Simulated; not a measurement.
# N2H4O2: results and run times by method

N2H4O2 (SMILES [O-][NH2+]NO) has 8 atoms, and is taken here as neutral and with spin multiplicity 1. A run at the r²SCAN-D4/def2-SVP level (76 basis functions) took 1.4 s, on 1 thread of an Arm Neoverse V2.

Neighbour distances: N–O 1.30 to 1.38 Å, N–N 1.50 Å, O–H 1.00 Å, N–H 1.03 to 1.04 Å. Single points, run with an electronic-structure code. Each run used 1 thread of an Arm Neoverse V2.
- r²SCAN-D4 (def2-SVP, 76 functions; no search from other starts): 1.4 s; energy −261.84891 hartree
- HF (STO-3G, 24 functions): 0.10 s; energy −257.27156 hartree

No ratio is drawn from the two times, since the runs differ in settings.

The r²SCAN-D4/def2-SVP run was launched with `dft run input.yaml --threads 1 --pin off --max-ram 2610MiB --events-out events.jsonl --progress --plain --runs-dir runs`.

Times are wall-clock times, each measured once on a host shared with other jobs, which makes it rough. The program was a development build of December 2026, and later builds may differ in speed. Unless noted, its times include a search for a lower state from other starts. Results belong to these settings; their convergence is not shown here.
